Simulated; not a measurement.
# How long does CCSD(T) take for AlBH4S2?

AlBH4S2 (SMILES [AlH2][S]BS) has 8 atoms, and is taken here as neutral and with spin multiplicity 1. A run at the CCSD(T)/def2-TZVPP level (213 basis functions) finished in 67 s, on 2 threads of an Arm Neoverse V1. Every run below took under five minutes.

Neighbour distances include: Al–S 2.19 Å, B–S 1.78 to 1.81 Å, S–H 1.35 Å, Al–H 1.58 Å. Single points, computed with an electronic-structure code. Hardware for each run: 2 threads of an Arm Neoverse V1.

| Method | Basis | Energy (hartree) | Correlation energy (hartree) | HOMO–LUMO gap (eV) | Wall time | Notes |
| --- | --- | --- | --- | --- | --- | --- |
| BLYP-D4 | def2-TZVPP (213 functions) | −1066.17890 | – | 3.77 | 3.0 s |  |
| revPBE-D4 | def2-TZVPP (213 functions) | −1065.99748 | – | 3.86 | 2.8 s |  |
| B97M-V | def2-TZVPP (213 functions) | −1065.94308 | – | 4.32 | 14 s |  |
| r²SCAN | def2-TZVPP (213 functions) | −1066.08402 | – | – | 16 s |  |
| HSE06-D4 | def2-TZVPP (213 functions) | −1065.73540 | – | 4.93 | 4.8 s |  |
| PBE0-D4 | def2-TZVPP (213 functions) | −1065.75871 | – | 5.69 | 4.4 s |  |
| r²SCAN0-D4 | def2-TZVPP (213 functions) | −1066.07218 | – | 6.04 | 8.0 s |  |
| PBE-QIDH | def2-TZVPP (213 functions) | −1065.48888 | – | – | 7.0 s | 16 frozen orbitals |
| MP2 | def2-QZVPP (387 functions) | −1064.72145 | −0.57796 | – | 21 s | 16 frozen orbitals |
| RPA@PBE | def2-TZVPP (213 functions) | −1065.01711 | −0.95795 | – | 6.5 s | 16 frozen orbitals |
| CCSD(T) | def2-TZVPP (213 functions) | −1064.72862 | −0.61545 | – | 67 s | 16 frozen orbitals |

At the same numerical settings on the same kind of machine, PBE-QIDH/def2-TZVPP took about 2.4 times as long as BLYP-D4/def2-TZVPP, RPA@PBE/def2-TZVPP about 2.2 times and CCSD(T)/def2-TZVPP about 22 times. No ratio to BLYP-D4/def2-TZVPP is drawn for r²SCAN/def2-TZVPP or MP2/def2-QZVPP, since the runs differ in settings.

The CCSD(T)/def2-TZVPP run was launched with `dft run in.yaml --threads 2 --pin off --events-out ev --progress --plain --max-ram 4352MiB`.

Each time is the wall time of a single run on a shared host, where other jobs can slow it. The times of the program are those of a development build of December 2026. Unless noted, its times include a search for a lower state from other starts. The results hold for the settings shown, and need not be converged.
